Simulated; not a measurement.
# C4H6ClFO2: results and run times by method

C4H6ClFO2 (SMILES COCC(F)C(=O)Cl) has 14 atoms, and is taken here as neutral and with spin multiplicity 1. A run at the r²SCAN-D4/def2-SVP level (146 basis functions) needed 2.2 s, on 4 threads of an Arm Neoverse V1.

Neighbour distances include: C–Cl 1.75 Å, C–F 1.37 Å, C–O 1.19 to 1.41 Å, C–C 1.51 to 1.55 Å. Single points, run with an electronic-structure code. Each run used 4 threads of an Arm Neoverse V1.

| Method | Basis | Energy (hartree) | Wall time | Notes |
| --- | --- | --- | --- | --- |
| r²SCAN-D4 | def2-SVP (146 functions) | −865.81600 | 2.2 s | no search from other starts |
| HF | STO-3G (50 functions) | −853.38973 | 0.22 s |  |

No ratio is drawn from the two times, since the runs differ in settings.

The r²SCAN-D4/def2-SVP run was launched with `dft run input.yaml --threads 4 --pin off --max-ram 7830MiB --events-out events.jsonl --progress --plain --runs-dir runs`.

Times are wall-clock times, each measured once on a host shared with other jobs, which makes it rough. The program was a development build of December 2026, and later builds may differ in speed. Unless noted, its times include a search for a lower state from other starts. Results belong to these settings; their convergence is not shown here.
